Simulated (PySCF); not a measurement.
# Timings for CO3Pb: PBE and B3LYP

CO3Pb has 5 atoms, and is taken here with a charge of +2 and with spin multiplicity 1. A run at the B3LYP level (82 basis functions) took 1.8 s in PySCF, on 2 threads of an Intel Xeon 6975P-C (Granite Rapids), building on an earlier run. Every run below took under ten seconds.

Neighbour distances: Pb–O 2.27 Å, O–O 1.60 Å, C–O 1.22 to 1.27 Å. Single points with forces, run with PySCF 2.14.0. Settings: Pb def2-SVP with ECP60, O def2-SVP, C def2-SVP (82 functions); density fitting; started from an earlier run. Each one ran with 2 threads of an Intel Xeon 6975P-C (Granite Rapids).

| Method | Energy (hartree) | HOMO–LUMO gap (eV) | Wall time |
| --- | --- | --- | --- |
| PBE | −455.39011 | 2.20 | 2.0 s |
| B3LYP | −455.66952 | 4.19 | 1.8 s |

No cost ratio is given, because of a start from an earlier run.

The B3LYP run was launched with `OMP_NUM_THREADS=2 python run.py`.

Each time is the wall time of a single run on a host shared with other jobs, which makes it rough. Results belong to these settings; their convergence is not shown here.
